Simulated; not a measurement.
# The cost of calculations on PtCl2

The system is a crystal of composition PtCl2. A run at the HSE06 level (6 atoms, 4×2×4 k mesh) finished in 52 s, on 4 threads of an Arm Neoverse V2. Every run below took under five minutes.

Cell: 6 atoms, space group Pnnm, edges of 3.605, 10.900 and 3.426 Å, angles of 90°, 22.43 Å³ per atom. Single points with forces, stress and bands on a path, computed with an electronic-structure code. Settings: no spin polarisation. Each one ran with 4 threads of an Arm Neoverse V2.

| Method | Basis | k mesh | Gap (eV) | Pressure (GPa) | Largest force (eV/Å) | Wall time | Notes |
| --- | --- | --- | --- | --- | --- | --- | --- |
| PBE | PAW, 420 eV | 8×2×8 | 0.84 | 3.0 | 0.042 | 6.1 s | also fields on a grid |
| r²SCAN | PAW, 500 eV | 8×2×8 | 1.18 | 1.2 | 0.027 | 8.8 s |  |
| HSE06 | PAW, 420 eV | 4×2×4 | 2.42 | 1.3 | 0.244 | 52 s |  |
| PBE0 | PAW, 420 eV | 4×2×4 | 3.18 | 1.3 | 0.227 | 55 s |  |

No ratio to PBE is drawn for r²SCAN, HSE06 or PBE0, since the runs differ in settings.

Starting cell: 6 atoms, space group Pnnm, edges of 3.629, 11.047 and 3.456 Å, angles of 90°, 23.09 Å³ per atom. Relaxations of cell and atoms, run with an electronic-structure code. Settings: a 6×2×6 k mesh; no spin polarisation. Each run used 4 threads of an Arm Neoverse V2.

| Method | Basis | Relaxed volume (Å³/atom) | Gap (eV) | Wall time | Notes |
| --- | --- | --- | --- | --- | --- |
| PBE-D4 | PAW, 420 eV | 22.90 | 0.80 | 9.5 s | also fields on a grid |
| r²SCAN+rVV10 | PAW, 500 eV | 22.43 | 1.28 | 1.8 min |  |

No cost ratio is given, since the runs differ in settings.

The HSE06 run was launched with `dft run input.yaml --threads 4 --pin off --max-ram 5529MiB --backend cpu --events-out ev --progress --plain --runs-dir out`.

Each time is the wall time of a single run on a host shared with other jobs, which makes it rough. The times of the program are those of a development build of December 2026. Gaps are read on the k mesh, which can miss the band edges. The results hold for the settings shown, and need not be converged.
